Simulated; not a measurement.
# Timings for InSi2NH8: LDA, CCSD(T) and more

InSi2NH8 (SMILES N[SiH]([SiH3])[InH2]) has 12 atoms, and is taken here as neutral and with spin multiplicity 1. A run at the CCSD(T)/def2-TZVPP level (277 basis functions) finished in 4.1 min, on 4 threads of an Arm Neoverse V2. Every run below took under five minutes.

Neighbour distances include: In–Si 2.59 Å, Si–Si 2.34 Å, Si–N 1.74 Å, In–H 1.73 to 1.74 Å. Single points, run with an electronic-structure code. Settings: core potential. Hardware for each run: 4 threads of an Arm Neoverse V2.

| Method | Basis | Energy (hartree) | Correlation energy (hartree) | HOMO–LUMO gap (eV) | Dipole (D) | Wall time | Notes |
| --- | --- | --- | --- | --- | --- | --- | --- |
| LDA | def2-TZVPP (277 functions) | −825.57027 | – | 2.42 | – | 1.7 s |  |
| BLYP-D4 | def2-TZVPP (277 functions) | −828.65823 | – | 2.48 | – | 2.8 s |  |
| B97M-V | def2-TZVPP (277 functions) | −828.57272 | – | 2.80 | – | 13 s |  |
| r²SCAN-D4 | def2-TZVPP (277 functions) | −828.70858 | – | 2.96 | 1.56 | 5.5 s | also forces |
| BHLYP-D4 | def2-TZVPP (277 functions) | −828.62119 | – | 5.87 | – | 4.6 s |  |
| HSE06-D4 | def2-TZVPP (277 functions) | −828.39935 | – | 3.54 | – | 6.0 s |  |
| PBE0-D4 | def2-TZVPP (277 functions) | −828.41819 | – | 4.28 | – | 4.5 s |  |
| PBE-QIDH | def2-TZVPP (277 functions) | −828.02474 | – | – | – | 9.0 s | 15 frozen orbitals |
| MP2 | def2-QZVPP (519 functions) | −827.23202 | −0.98520 | – | – | 28 s | 15 frozen orbitals |
| RPA@PBE | def2-TZVPP (277 functions) | −827.44794 | −1.29090 | – | – | 6.5 s | 15 frozen orbitals |
| CCSD(T) | def2-TZVPP (277 functions) | −827.06698 | −0.84239 | – | – | 4.1 min | 15 frozen orbitals |

At the same numerical settings on the same kind of machine, PBE-QIDH/def2-TZVPP took about 5.4 times as long as LDA/def2-TZVPP, RPA@PBE/def2-TZVPP about 3.9 times and CCSD(T)/def2-TZVPP about 150 times. No ratio to LDA/def2-TZVPP is drawn for r²SCAN-D4/def2-TZVPP or MP2/def2-QZVPP, since the runs differ in settings.

The CCSD(T)/def2-TZVPP run was launched with `dft run in.yaml --threads 4 --pin off --events-out ev --progress --plain --max-ram 10444MiB`.

Each time is the wall time of a single run on a shared host, where other jobs can slow it. The times of the program are those of a development build of December 2026. Unless noted, its times include a search for a lower state from other starts. Results belong to these settings; their convergence is not shown here.
